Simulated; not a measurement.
# HfHOI3 at 2 levels of theory: results, times and hardware

HfHOI3 (SMILES [OH][Hf]([I])([I])[I]) has 6 atoms, and is taken here as neutral and with spin multiplicity 3, which need not be its ground state. A run at the CAM-B3LYP-D3(BJ)-ATM/def2-TZVPP level (251 basis functions) took 5.6 min, on 4 threads of an Intel Xeon Platinum 8375C (Ice Lake). Every run below took under ten minutes.

Neighbour distances: Hf–I 2.70 Å, Hf–O 1.87 Å, O–H 0.95 Å. Single point with forces, run with an electronic-structure code. Settings: def2-TZVPP (251 functions); unrestricted; core potential. CAM-B3LYP-D3(BJ)-ATM took 5.6 min on 4 threads of an Intel Xeon Platinum 8375C (Ice Lake). Result: energy −1017.09196 hartree, dipole 2.39 D.

Another geometry was used too. Neighbour distances: Hf–I 2.74 to 2.75 Å, Hf–O 1.86 Å, O–H 0.96 Å. Single point, run with an electronic-structure code. Settings: def2-SVP (129 functions); unrestricted; no search from other starts; core potential. r²SCAN-D4 took 13 s on 2 threads of an Intel Xeon 6975P-C (Granite Rapids). Result: energy −1017.35606 hartree.

The CAM-B3LYP-D3(BJ)-ATM/def2-TZVPP run was launched with `dft run in.yaml --threads 4 --pin off --events-out ev --progress --plain --max-ram 11315MiB`.

Each time is the wall time of a single run on a host shared with other jobs, which makes it rough. The program was a development build of December 2026, and later builds may differ in speed. Unless noted, its times include a search for a lower state from other starts. The results hold for the settings shown, and need not be converged.
